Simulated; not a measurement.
# C2H5BrGe: results and run times by method

C2H5BrGe (SMILES C=[CH][GeH2][Br]) has 9 atoms, and is taken here as neutral and with spin multiplicity 1. A run at the CCSD(T)/def2-SVP level (117 basis functions) took 20 s, on 2 threads of an Arm Neoverse V1. Every run below took under a minute.

Neighbour distances include: Ge–Br 2.34 Å, Ge–C 1.94 Å, C–C 1.34 Å, Ge–H 1.54 Å. Single points, computed with an electronic-structure code. Hardware for each run: 2 threads of an Arm Neoverse V1.
- MP2 (def2-TZVPP, 228 functions; 20 frozen orbitals): 7.5 s; energy −4727.33697 hartree, correlation energy −0.85559 hartree
- CCSD(T) (def2-SVP, 117 functions; 20 frozen orbitals): 20 s; energy −4726.59169 hartree, correlation energy −0.77832 hartree

No cost ratio is given, since the runs differ in settings.

Another geometry was used too. Neighbour distances include: Ge–Br 2.28 Å, Ge–C 1.96 Å, C–C 1.32 Å, Ge–H 1.51 Å. Single point, computed with an electronic-structure code. Settings: def2-SVP (117 functions); no search from other starts. r²SCAN-D4 took 2.4 s on 2 threads of an Arm Neoverse V1. Result: energy −4729.69305 hartree.

The CCSD(T)/def2-SVP run was launched with `dft run input.yaml --threads 2 --pin off --max-ram 4350MiB --events-out events.jsonl --progress --plain --runs-dir runs`.

Each time is the wall time of a single run on a shared host, where other jobs can slow it. The program was a development build of December 2026, and later builds may differ in speed. Unless noted, its times include a search for a lower state from other starts. Results belong to these settings; their convergence is not shown here.
